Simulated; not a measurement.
# MoOCl4 at 5 levels of theory: results, times and hardware

MoOCl4 has 6 atoms, and is taken here as neutral and with spin multiplicity 3, which need not be its ground state. A run at the CCSD(T)/def2-SVP level (117 basis functions) took 1.9 min, on 2 threads of an Arm Neoverse V2. Every run below took under five minutes.

Neighbour distances: Mo–Cl 2.31 Å, Mo–O 1.66 Å. Single points, run with an electronic-structure code. Settings: def2-TZVP (219 functions); unrestricted; no search from other starts; core potential. Each one ran with 2 threads of an AMD EPYC 7R13 (Zen 3).
- PBE-D4 (started from an earlier run): 8.0 s; energy −1983.73286 hartree
- r²SCAN-D4 (started from an earlier run): 20 s; energy −1984.39466 hartree
- PBE0-D4: 16 s; energy −1983.79234 hartree

No ratio to PBE-D4 is drawn for r²SCAN-D4 or PBE0-D4, because of different settings or a start from an earlier run.

Another geometry was used too. Neighbour distances: Mo–Cl 2.28 to 2.44 Å, Mo–O 1.63 Å. Single points, run with an electronic-structure code. Settings: unrestricted; core potential. Each run used 2 threads of an Arm Neoverse V2.
- MP2 (def2-TZVPP, 255 functions; 21 frozen orbitals): 52 s; energy −1982.15077 hartree, correlation energy −1.55166 hartree
- CCSD(T) (def2-SVP, 117 functions; 21 frozen orbitals): 1.9 min; energy −1981.00134 hartree, correlation energy −1.16257 hartree

No cost ratio is given, since the runs differ in settings.

The CCSD(T)/def2-SVP run was launched with `dft run input.yaml --threads 2 --pin off --max-ram 5220MiB --events-out events.jsonl --progress --plain --runs-dir runs`.

Each time is the wall time of a single run on a shared host, where other jobs can slow it. The program was a development build of December 2026, and later builds may differ in speed. Unless noted, its times include a search for a lower state from other starts. Results belong to these settings; their convergence is not shown here.
